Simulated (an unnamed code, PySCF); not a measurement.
# How long does PBE0 take for C3H8GeO?

C3H8GeO (SMILES C1[CH2][GeH2][CH2]O1) has 13 atoms, and is taken here as neutral and with spin multiplicity 1. A run at the PBE0/aug-pcSseg-1 level (226 basis functions) needed 16 s in PySCF, on 1 thread of an Intel Xeon Platinum 8259CL (Cascade Lake).

Neighbour distances include: Ge–C 1.98 to 2.00 Å, C–O 1.41 Å, C–C 1.53 Å, Ge–H 1.50 to 1.51 Å. Single points, run with the unnamed code. Hardware for each run: 2 threads of an Intel Xeon.

| Method | Basis | Energy (hartree) | Notes |
| --- | --- | --- | --- |
| r²SCAN-D4 | def2-SVP (128 functions) | −2270.81046 | no search from other starts |
| HF | STO-3G (46 functions) | −2242.50761 |  |

Another geometry was used too. Neighbour distances include: Ge–C 1.98 Å, C–O 1.41 to 1.43 Å, C–C 1.53 Å, Ge–H 1.50 Å. The geometry need not be a minimum. Single point, run with PySCF 2.14.0 (with in-house routines). Settings: aug-pcSseg-1 (226 functions); density fitting. PBE0 took 16 s on 1 thread of an Intel Xeon Platinum 8259CL (Cascade Lake). Result: energy −2270.61165 hartree, HOMO–LUMO gap 6.81 eV, dipole 1.38 D.

The r²SCAN-D4/def2-SVP run was launched with `dft run input.yaml --threads 2 --pin off --max-ram 4350MiB --events-out events.jsonl --progress --plain --runs-dir runs`.

Each time is the wall time of a single run on a host shared with other jobs, which makes it rough. Results belong to these settings; their convergence is not shown here.
